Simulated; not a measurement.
# C4H11NSe at 2 levels of theory: results, times and hardware

C4H11NSe (SMILES CN(C)CC[SeH]) has 17 atoms, and is taken here as neutral and with spin multiplicity 1. A run at the r²SCAN-D4/def2-SVP level (157 basis functions) finished in 3.3 s, on 4 threads of an Arm Neoverse V1. Every run below took under ten seconds.

Neighbour distances include: C–Se 1.97 Å, C–N 1.45 Å, C–C 1.52 Å, Se–H 1.44 Å. Single points, computed with an electronic-structure code. Hardware for each run: 4 threads of an Arm Neoverse V1.

| Method | Basis | Energy (hartree) | Wall time | Notes |
| --- | --- | --- | --- | --- |
| r²SCAN-D4 | def2-SVP (157 functions) | −2614.74409 | 3.3 s | no search from other starts |
| HF | STO-3G (54 functions) | −2583.31581 | 0.28 s |  |

No ratio is drawn from the two times, since the runs differ in settings.

The r²SCAN-D4/def2-SVP run was launched with `dft run input.yaml --threads 4 --pin off --max-ram 7830MiB --events-out events.jsonl --progress --plain --runs-dir runs`.

Each time is the wall time of a single run on a host shared with other jobs, which makes it rough. The times of the program are those of a development build of December 2026. Unless noted, its times include a search for a lower state from other starts. Results belong to these settings; their convergence is not shown here.
